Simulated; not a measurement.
What PBEsol and r²SCAN cost for CdZnO2

The system is a periodic cell of composition CdZnO2. A run at the r²SCAN level (96 atoms, 1×1×1 shifted k mesh) took 6.5 s, on one NVIDIA GB200 GPU and 8 threads of an Arm Neoverse V2. Every run below took under ten seconds.

Cell: 96 atoms, space group P1, edges of 10.242, 11.833 and 10.891 Å, angles of 90°, 13.75 Å³ per atom. Single point with forces, populations and analysis of states, computed with an electronic-structure code. Settings: plane waves to 500 eV with PAW; a 1×1×1 shifted k mesh; no spin polarisation; symmetry off. r²SCAN took 6.5 s on one NVIDIA GB200 GPU and 8 threads of an Arm Neoverse V2. Result: gap 1.47 eV, largest force 0.077 eV/Å.

Starting cell: 96 atoms, space group P1, edges of 10.279, 11.870 and 10.875 Å, angles of 90°, 13.82 Å³ per atom. Relaxation of the atoms and part of the cell, computed with an electronic-structure code. Further output: populations. Settings: plane waves to 420 eV with PAW; a 1×1×1 shifted k mesh; no spin polarisation; symmetry off. PBEsol took 7.6 s on one NVIDIA GB200 GPU and 8 threads of an Arm Neoverse V2. Result: relaxed volume 13.75 Å³/atom, gap 1.11 eV.

The r²SCAN run was launched with:
    dft run in.yaml --threads 8 --pin off --max-ram 118750MiB --runs-dir r --events-out ev --progress --plain --backend cuda --devices 0, --max-vram 170GiB

Each time is the wall time of a single run on a shared host, where other jobs can slow it. Other jobs may have used the GPU too. The program was a development build of December 2026, and later builds may differ in speed. Gaps are read on the k mesh, which can miss the band edges. Results belong to these settings; their convergence is not shown here.
